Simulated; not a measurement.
# How long does PBE0 take for ZnSiNH4?

ZnSiNH4 has 7 atoms, and is taken here with a charge of +1 and with spin multiplicity 3, which need not be its ground state. A run at the PBE0/def2-TZVPD level (167 basis functions) took 14 s, on 1 thread of an Intel Xeon Platinum 8259CL (Cascade Lake). Every run below took under a minute.

Neighbour distances: Zn–Si 2.61 Å, Si–N 1.68 Å, Si–H 1.48 Å, N–H 1.02 Å. Single point, computed with an electronic-structure code. Settings: def2-TZVPD (167 functions); unrestricted. PBE0 took 14 s on 1 thread of an Intel Xeon Platinum 8259CL (Cascade Lake). Result: energy −2125.31046 hartree.

Another geometry was used too. Neighbour distances: Zn–Si 2.55 Å, Si–N 1.69 Å, Si–H 1.46 Å, N–H 1.01 Å. Single point, computed with an electronic-structure code. Settings: def2-SVP (83 functions); unrestricted; no search from other starts. r²SCAN-D4 took 4.2 s on 1 thread of an Intel Xeon Platinum 8259CL (Cascade Lake). Result: energy −2125.24485 hartree.

The PBE0/def2-TZVPD run was launched with `dft run input.yaml --threads 1 --pin off --max-ram 2610MiB --events-out events.jsonl --progress --plain --runs-dir runs`.

Each time is the wall time of a single run on a host shared with other jobs, which makes it rough. The times of the program are those of a development build of December 2026. Unless noted, its times include a search for a lower state from other starts. Results belong to these settings; their convergence is not shown here.
